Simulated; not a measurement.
What PBE and PBE0 cost for Ga2P2H4F4

Ga2P2H4F4 has 12 atoms, and is taken here as neutral and with spin multiplicity 3, which need not be its ground state. A run at the PBE0-D4/def2-TZVP level (318 basis functions) took 32 s, on 4 threads of an Arm Neoverse V1.

Neighbour distances: Ga–P 2.43 Å, Ga–F 1.77 Å, P–H 1.42 Å. Single points, computed with an electronic-structure code. Settings: def2-TZVP (318 functions); unrestricted; no search from other starts. Hardware for each run: 4 threads of an Arm Neoverse V1.

Method     Energy (hartree)  Wall time  Notes
PBE-D4     −4933.21649       12 s       started from an earlier run
r²SCAN-D4  −4934.24986       27 s       started from an earlier run
PBE0-D4    −4933.33230       32 s

No ratio to PBE-D4 is drawn for r²SCAN-D4 or PBE0-D4, because of different settings or a start from an earlier run.

The PBE0-D4 run was launched with:
    dft run in.yaml --threads 4 --pin off --events-out ev --progress --plain --max-ram 4787MiB

Times are wall-clock times, each measured once on a shared host, where other jobs can slow it. The times of the program are those of a development build of December 2026. The results hold for the settings shown, and need not be converged.
